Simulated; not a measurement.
# What PBE and CCSD(T) cost for C4H16HfO8Si

C4H16HfO8Si has 30 atoms, and is taken here as neutral and with spin multiplicity 1. A run at the CCSD(T)/def2-SVP level (281 basis functions) took 21 s, on one NVIDIA H100 GPU and 4 threads of an AMD EPYC 7R13 (Zen 3). Every run below took under a minute.

Neighbour distances include: Hf–O 1.93 to 2.34 Å, Si–O 1.62 to 1.69 Å, C–O 1.38 to 1.40 Å, O–H 0.96 to 1.00 Å. Single points, computed with an electronic-structure code. Settings: core potential. Hardware for each run: one NVIDIA H100 GPU and 4 threads of an AMD EPYC 7R13 (Zen 3).

| Method | Basis | Energy (hartree) | Dipole (D) | Wall time | Notes |
| --- | --- | --- | --- | --- | --- |
| LDA | def2-TZVPP | −1095.12206 | 0.50 | 4.6 s | also forces |
| PBE-D4 | def2-TZVPP | −1101.21191 | 0.46 | 4.4 s | also forces |
| B97M-V | def2-TZVPP | −1101.93482 | 0.55 | 7.7 s | also forces |
| r²SCAN-D4 | def2-TZVPP | −1101.80167 | 0.48 | 4.8 s | also forces |
| B3LYP-D4 | def2-TZVPP | −1102.27432 | 0.48 | 4.7 s | also forces |
| PBE0-D4 | def2-TZVPP | −1101.22411 | 0.49 | 5.1 s | also forces |
| ωB97M-V | def2-TZVPP | −1101.82503 | 0.52 | 7.8 s | also forces |
| PBE-QIDH | def2-TZVPP | −1100.95072 | – | 5.6 s |  |
| MP2 | def2-TZVPP | −1100.00059 | – | 4.5 s |  |
| CCSD(T) | def2-SVP (281 functions) | −1098.41922 | – | 21 s |  |

No ratio to PBE-D4/def2-TZVPP is drawn for the higher levels, because of different settings or a GPU on a shared host.

Each time is the wall time of a single run on a shared host, where other jobs can slow it. Other jobs may have used the GPU too. The program was a development build of December 2026, and later builds may differ in speed. Unless noted, its times include a search for a lower state from other starts. The results hold for the settings shown, and need not be converged.
